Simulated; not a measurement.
How long does CCSD(T) take for BH4OCl2F?

BH4OCl2F has 9 atoms, and is taken here as neutral and with spin multiplicity 1. A run at the CCSD(T)/def2-TZVPP level (233 basis functions) took 88 s, on 4 threads of an Intel Xeon Platinum 8259CL (Cascade Lake).

Neighbour distances include: B–Cl 1.74 to 1.75 Å, B–O 1.35 Å, F–H 0.93 Å, O–H 0.96 Å. No bond of normal length joins BHOCl2, H2 and HF, which come within 1.77 Å. The geometry need not be a minimum. Single points, run with an electronic-structure code. Hardware for each run: 4 threads of an Intel Xeon Platinum 8259CL (Cascade Lake).

Method     Basis                       Energy (hartree)  Correlation energy (hartree)  HOMO–LUMO gap (eV)  Wall time  Notes
LDA        def2-TZVPP (233 functions)  −1118.49907       –                             –                   1.3 s
PBE-D4     def2-TZVPP (233 functions)  −1122.37029       –                             –                   1.7 s
B97M-V     def2-TZVPP (233 functions)  −1122.67349       –                             –                   6.5 s
r²SCAN-D4  def2-TZVPP (233 functions)  −1122.80661       –                             –                   3.1 s
HF         STO-3G (37 functions)       −1107.78834       –                             –                   0.15 s
B3LYP-D4   def2-TZVPP (233 functions)  −1123.01108       –                             –                   2.6 s
PBE0-D4    def2-TZVPP (233 functions)  −1122.44984       –                             8.60                2.7 s
ωB97M-V    def2-TZVPP (233 functions)  −1122.84875       –                             –                   6.5 s
B2PLYP     def2-TZVPP (233 functions)  −1122.57548       –                             –                   4.3 s      13 frozen orbitals
MP2        def2-QZVPP (431 functions)  −1121.69238       −1.11103                      –                   15 s       13 frozen orbitals
RPA@PBE    def2-TZVPP (233 functions)  −1122.10372       −1.61461                      –                   4.2 s      13 frozen orbitals
CCSD(T)    def2-TZVPP (233 functions)  −1121.64531       −1.09894                      –                   88 s       13 frozen orbitals

At the same numerical settings on the same kind of machine, B2PLYP/def2-TZVPP took about 2.5 times as long as PBE-D4/def2-TZVPP, RPA@PBE/def2-TZVPP about 2.4 times and CCSD(T)/def2-TZVPP about 51 times. No ratio to PBE-D4/def2-TZVPP is drawn for MP2/def2-QZVPP, since the runs differ in settings.

The CCSD(T)/def2-TZVPP run was launched with:
    dft run in.yaml --threads 4 --pin off --events-out ev --progress --plain --max-ram 9574MiB

Times are wall-clock times, each measured once on a shared host, where other jobs can slow it. The times of the program are those of a development build of December 2026. Unless noted, its times include a search for a lower state from other starts. The results hold for the settings shown, and need not be converged.
